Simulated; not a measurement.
# The cost of calculations on MgPd2Cd

The system is a crystal of composition MgPd2Cd. A relaxation of cell and atoms at the r²SCAN level (4 atoms, 12×12×12 k mesh) took 82 s, on 1 thread of an Arm Neoverse V2. Every run below took under five minutes.

Starting cell: 4 atoms, space group Fm-3m, edges of 4.536 Å, angles of 60°, 16.50 Å³ per atom. Relaxations of cell and atoms, computed with an electronic-structure code. Settings: a 12×12×12 k mesh; no spin polarisation.

| Method | Basis | Relaxed volume (Å³/atom) | Gap (eV) | Wall time | Hardware |
| --- | --- | --- | --- | --- | --- |
| PBE | PAW, 420 eV | 16.91 | none | 43 s | 1 thread, Arm Neoverse V1 |
| r²SCAN | PAW, 500 eV | 16.37 | none | 82 s | 1 thread, Arm Neoverse V2 |

No ratio is drawn from the two times, since the runs differ in hardware and settings.

The r²SCAN run was launched with `dft run input.yaml --threads 1 --pin off --max-ram 2560MiB --backend cpu --events-out ev --progress --plain --runs-dir out`.

Each time is the wall time of a single run on a host shared with other jobs, which makes it rough. The times of the program are those of a development build of December 2026. The results hold for the settings shown, and need not be converged.
